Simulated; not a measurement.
# CHISi at 3 levels of theory: results, times and hardware

CHISi (SMILES [Si]=CI) has 4 atoms, and is taken here as neutral and with spin multiplicity 3, which need not be its ground state. A run at the CCSD(T)/def2-TZVPP level (137 basis functions) finished in 4.3 min, on 1 thread of an Intel Xeon at 2.5 GHz (Skylake/Cascade Lake). Every run below took under five minutes.

Neighbour distances: C–I 2.21 Å, Si–C 1.83 Å, C–H 1.09 Å. Single points, computed with an electronic-structure code. Settings: unrestricted. Each run used 1 thread of an Intel Xeon at 2.5 GHz (Skylake/Cascade Lake).

| Method | Basis | Energy (hartree) | Wall time | Notes |
| --- | --- | --- | --- | --- |
| r²SCAN-D4 | def2-SVP (63 functions) | −625.70573 | 5.4 s | no search from other starts; core potential |
| HF | STO-3G (42 functions) | −7174.14546 | 9.3 s |  |

No ratio is drawn from the two times, since the runs differ in settings.

Another geometry was used too. Neighbour distances: C–I 2.13 Å, Si–C 1.84 Å, C–H 1.10 Å. Single point, computed with an electronic-structure code. Settings: def2-TZVPP (137 functions); unrestricted; core potential. CCSD(T) (10 frozen orbitals) took 4.3 min on 1 thread of an Intel Xeon at 2.5 GHz (Skylake/Cascade Lake). Result: energy −624.69120 hartree, correlation energy −0.73422 hartree.

The CCSD(T)/def2-TZVPP run was launched with `dft run input.yaml --threads 1 --pin off --max-ram 2610MiB --events-out events.jsonl --progress --plain --runs-dir runs`.

Each time is the wall time of a single run on a shared host, where other jobs can slow it. The program was a development build of December 2026, and later builds may differ in speed. Unless noted, its times include a search for a lower state from other starts. The results hold for the settings shown, and need not be converged.
